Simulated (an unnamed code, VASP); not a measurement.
# How long does r²SCANh take for MgSi16C16?

The system is a supercell of composition MgSi16C16. A run at the r²SCANh level (33 atoms, 1×1×1 shifted k mesh) needed 6.1 min in VASP, with 1 MPI rank on an AMD EPYC (Zen 5).

Cell: 33 atoms, edges of 6.188, 6.188 and 10.129 Å, angles of 90°, 90° and 120°, 10.18 Å³ per atom. Single points with forces, computed with the unnamed code. Settings: a 1×1×1 shifted k mesh; no spin polarisation. Each run used 8 threads of an Intel Xeon Platinum 8488C (Sapphire Rapids).

| Method | Basis | Gap (eV) | Largest force (eV/Å) |
| --- | --- | --- | --- |
| LDA | PAW (an earlier set), 420 eV | 0.43 | 0.136 |
| PBE | PAW (an earlier set), 550 eV | 0.46 | 0.032 |
| r²SCAN | PAW (an earlier set), 500 eV | 0.52 | 0.135 |

No ratio to PBE is drawn for r²SCAN, since the runs differ in settings.

Cell: 33 atoms, edges of 6.188, 6.188 and 10.129 Å, angles of 90°, 90° and 120°, 10.18 Å³ per atom. Its atoms' positions may differ from those above. Single points with forces and stress, run with VASP 6.6.1. Settings: a 1×1×1 shifted k mesh; no spin polarisation; symmetry off. Each one ran with 1 MPI rank on an AMD EPYC (Zen 5).

| Method | Basis | Gap (eV) | Pressure (GPa) | Largest force (eV/Å) | Wall time | Notes |
| --- | --- | --- | --- | --- | --- | --- |
| PBE | PAW (C, Mg, Si), 520 eV | – | 9.2 | 7.944 | 63 s |  |
| r²SCANh | PAW (C, Mg, Si), 580 eV | 0.70 | 4.1 | 8.114 | 6.1 min | PRECFOCK = Fast; also fields on a grid |

No cost ratio is given, since the runs differ in settings. The forces show that the atoms are well away from equilibrium. The time of r²SCANh includes a first step with PBE, which took 58 s.

Each step of the r²SCANh run was launched with `mpirun -np 1 vasp_std > vasp.out`.

Each time is the wall time of a single run on a shared host, where other jobs can slow it. Gaps lie between the cell's highest filled and lowest empty level on the k mesh. The 1×1×1 mesh is coarse, and a denser one would cost more. The results hold for the settings shown, and need not be converged.
